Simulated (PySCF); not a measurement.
# Timings for C3H6B2: PBE, B3LYP and more

C3H6B2 (SMILES BCBC#C) has 11 atoms, and is taken here as neutral and with spin multiplicity 1. An NMR calculation at the B3LYP/pcSseg-2 level (264 basis functions) took 22 s in PySCF, on 1 thread of an Arm Neoverse V2. Every run below took under five minutes.

Neighbour distances: C–C 1.22 Å, B–C 1.52 to 1.57 Å, C–H 1.08 to 1.10 Å, B–H 1.21 Å. NMR calculations, run with PySCF 2.14.0 (with in-house routines). Settings: pcSseg-2 (264 functions); density fitting.

| Method | Mean C shielding (ppm) | Mean H shielding (ppm) | HOMO–LUMO gap (eV) | Wall time | Hardware |
| --- | --- | --- | --- | --- | --- |
| BLYP | 70.6 | 25.43 | 3.41 | 30 s | 1 thread, Arm Neoverse V2 |
| PBE | 72.4 | 25.03 | 3.38 | 31 s | 1 thread, Arm Neoverse V2 |
| B3LYP | 77.9 | 25.58 | 5.09 | 22 s | 1 thread, Arm Neoverse V2 |
| PBE0 | 81.8 | 25.31 | 5.50 | 49 s | 1 thread, Arm Neoverse N1 |

On like hardware and at like settings, B3LYP took about 0.72 times as long as PBE. A ratio under one can come from fewer iterations or a quieter host. No ratio to PBE is drawn for PBE0, since the runs differ in hardware.

Another geometry was used too. Neighbour distances: C–C 1.21 Å, B–C 1.54 to 1.59 Å, C–H 1.06 to 1.11 Å, B–H 1.18 Å. Single point, computed with PySCF 2.14.0. Settings: DZP (105 functions). CCSD(T) took 3.6 min on 1 thread of an Intel Xeon at 2.5 GHz (Skylake/Cascade Lake). Result: energy −167.10861 hartree, correlation energy −0.70028 hartree.

The CCSD(T)/DZP run was launched with `OMP_NUM_THREADS=1 python input.py`.

Each time is the wall time of a single run on a shared host, where other jobs can slow it. The results hold for the settings shown, and need not be converged.
